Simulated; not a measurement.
# The cost of calculations on C4H4FNS2

C4H4FNS2 (SMILES N=C1CC(=S)C(F)S1) has 12 atoms, and is taken here as neutral and with spin multiplicity 1. A run at the CCSD(T)/def2-SVP level (140 basis functions) finished in 64 s, on 2 threads of an Arm Neoverse V1.

Neighbour distances include: C–S 1.63 to 1.83 Å, C–F 1.39 Å, C–N 1.27 Å, C–C 1.50 to 1.53 Å. Single points, computed with an electronic-structure code. Each run used 2 threads of an Arm Neoverse V1.

| Method | Basis | Energy (hartree) | Correlation energy (hartree) | Wall time | Notes |
| --- | --- | --- | --- | --- | --- |
| MP2 | def2-TZVPP (326 functions) | −1104.27213 | −1.42839 | 23 s | 16 frozen orbitals |
| CCSD(T) | def2-SVP (140 functions) | −1103.43277 | −1.23026 | 64 s | 16 frozen orbitals |

No ratio is drawn from the two times, since the runs differ in settings.

Another geometry was used too. Neighbour distances include: C–S 1.61 to 1.83 Å, C–F 1.37 Å, C–N 1.25 Å, C–C 1.48 to 1.52 Å. Single point, computed with an electronic-structure code. Settings: def2-SVP (140 functions); no search from other starts. r²SCAN-D4 took 5.1 s on 2 threads of an Arm Neoverse V1. Result: energy −1105.07993 hartree, HOMO–LUMO gap 2.30 eV.

The CCSD(T)/def2-SVP run was launched with `dft run input.yaml --threads 2 --pin off --max-ram 5220MiB --events-out events.jsonl --progress --plain --runs-dir runs`.

Each time is the wall time of a single run on a host shared with other jobs, which makes it rough. The times of the program are those of a development build of December 2026. Unless noted, its times include a search for a lower state from other starts. Results belong to these settings; their convergence is not shown here.
